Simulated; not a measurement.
# The cost of calculations on CHI3

CHI3 (SMILES I[CH-][I+]I) has 5 atoms, and is taken here as neutral and with spin multiplicity 1. A run at the CCSD(T)/def2-SVP level (97 basis functions) finished in 44 s, on 1 thread of an Arm Neoverse V2.

Neighbour distances: I–I 3.01 Å, C–I 2.01 to 2.07 Å, C–H 1.10 Å. Single points, run with an electronic-structure code. Settings: core potential. Each one ran with 1 thread of an Arm Neoverse V2.

| Method | Basis | Energy (hartree) | Correlation energy (hartree) | HOMO–LUMO gap (eV) | Dipole (D) | Wall time | Notes |
| --- | --- | --- | --- | --- | --- | --- | --- |
| PBE0 | def2-TZVPD (223 functions) | −931.76795 | – | 2.75 | 4.43 | 24 s | also forces |
| MP2 | def2-TZVPP (195 functions) | −930.02431 | −1.69221 | – | – | 35 s | 13 frozen orbitals |
| CCSD(T) | def2-SVP (97 functions) | −928.82188 | −0.57227 | – | – | 44 s | 13 frozen orbitals |

No ratio to PBE0/def2-TZVPD is drawn for MP2/def2-TZVPP or CCSD(T)/def2-SVP, since the runs differ in settings.

Another geometry was used too. Neighbour distances: I–I 2.90 Å, C–I 2.03 to 2.09 Å, C–H 1.08 Å. Single point, run with an electronic-structure code. Settings: def2-SVP (97 functions); no search from other starts; core potential. r²SCAN-D4 took 4.2 s on 1 thread of an Arm Neoverse V2. Result: energy −932.02906 hartree.

The CCSD(T)/def2-SVP run was launched with `dft run input.yaml --threads 1 --pin off --max-ram 2610MiB --events-out events.jsonl --progress --plain --runs-dir runs`.

Each time is the wall time of a single run on a shared host, where other jobs can slow it. The program was a development build of December 2026, and later builds may differ in speed. Unless noted, its times include a search for a lower state from other starts. The results hold for the settings shown, and need not be converged.
